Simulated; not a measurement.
# CH2F3InSi: results and run times by method

CH2F3InSi has 8 atoms, and is taken here as neutral and with spin multiplicity 1. A run at the CCSD(T)/def2-SVP level (110 basis functions) finished in 19 s, on 2 threads of an Intel Xeon Platinum 8259CL (Cascade Lake). Every run below took under a minute.

Neighbour distances include: In–F 2.37 to 2.48 Å, Si–F 1.77 Å, Si–C 1.96 Å, C–F 1.43 Å. Single points, run with an electronic-structure code. Settings: core potential. Each run used 2 threads of an Intel Xeon Platinum 8259CL (Cascade Lake).
- MP2 (def2-TZVPP, 244 functions; 13 frozen orbitals): 11 s; energy −817.06575 hartree, correlation energy −1.29990 hartree
- CCSD(T) (def2-SVP, 110 functions; 13 frozen orbitals): 19 s; energy −816.14620 hartree, correlation energy −0.90500 hartree

No ratio is drawn from the two times, since the runs differ in settings.

The CCSD(T)/def2-SVP run was launched with `dft run input.yaml --threads 2 --pin off --max-ram 4350MiB --events-out events.jsonl --progress --plain --runs-dir runs`.

Times are wall-clock times, each measured once on a shared host, where other jobs can slow it. The program was a development build of December 2026, and later builds may differ in speed. Unless noted, its times include a search for a lower state from other starts. Results belong to these settings; their convergence is not shown here.
